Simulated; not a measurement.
# Timings for GaH5O: PBE, PBE0 and more

GaH5O has 7 atoms, and is taken here as neutral and with spin multiplicity 3, which need not be its ground state. A run at the PBE0-D4/def2-TZVP level (109 basis functions) needed 4.9 s, on 4 threads of an Intel Xeon at 2.5 GHz.

Neighbour distances: Ga–O 2.18 Å, Ga–H 1.57 to 1.58 Å, O–H 0.97 Å. Single points, run with an electronic-structure code. Settings: def2-TZVP (109 functions); unrestricted; no search from other starts. Hardware for each run: 4 threads of an Intel Xeon at 2.5 GHz.
- PBE-D4 (started from an earlier run): 1.8 s; energy −2002.52238 hartree
- r²SCAN-D4 (started from an earlier run): 3.1 s; energy −2002.84631 hartree
- PBE0-D4: 4.9 s; energy −2002.55349 hartree

No ratio to PBE-D4 is drawn for r²SCAN-D4 or PBE0-D4, because of different settings or a start from an earlier run.

The PBE0-D4 run was launched with `dft run in.yaml --threads 4 --pin off --events-out ev --progress --plain --max-ram 3916MiB`.

Each time is the wall time of a single run on a shared host, where other jobs can slow it. The program was a development build of December 2026, and later builds may differ in speed. The results hold for the settings shown, and need not be converged.
